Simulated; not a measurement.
# C5H2ClF3O: results and run times by method

C5H2ClF3O (SMILES FC(F)(F)c1cc(Cl)co1) has 12 atoms, and is taken here as neutral and with spin multiplicity 1. A run at the CCSD(T)/def2-SVP level (154 basis functions) took 3.1 min, on 2 threads of an Intel Xeon at 2.5 GHz (Skylake/Cascade Lake). Every run below took under five minutes.

Neighbour distances include: C–Cl 1.72 Å, C–F 1.34 Å, C–O 1.35 Å, C–C 1.37 to 1.50 Å. Single points, computed with an electronic-structure code. Hardware for each run: 2 threads of an Intel Xeon at 2.5 GHz (Skylake/Cascade Lake).
- MP2 (def2-TZVPP, 349 functions; 14 frozen orbitals): 56 s; energy −1025.33521 hartree, correlation energy −1.93593 hartree
- CCSD(T) (def2-SVP, 154 functions; 14 frozen orbitals): 3.1 min; energy −1024.15213 hartree, correlation energy −1.58941 hartree

No cost ratio is given, since the runs differ in settings.

Another geometry was used too. Neighbour distances include: C–Cl 1.70 Å, C–F 1.34 Å, C–O 1.34 Å, C–C 1.37 to 1.49 Å. Single point, computed with an electronic-structure code. Settings: def2-SVP (154 functions); no search from other starts. r²SCAN-D4 took 6.3 s on 2 threads of an Intel Xeon at 2.5 GHz (Skylake/Cascade Lake). Result: energy −1025.80182 hartree, HOMO–LUMO gap 4.83 eV.

The CCSD(T)/def2-SVP run was launched with `dft run input.yaml --threads 2 --pin off --max-ram 5220MiB --events-out events.jsonl --progress --plain --runs-dir runs`.

Times are wall-clock times, each measured once on a host shared with other jobs, which makes it rough. The program was a development build of December 2026, and later builds may differ in speed. Unless noted, its times include a search for a lower state from other starts. Results belong to these settings; their convergence is not shown here.
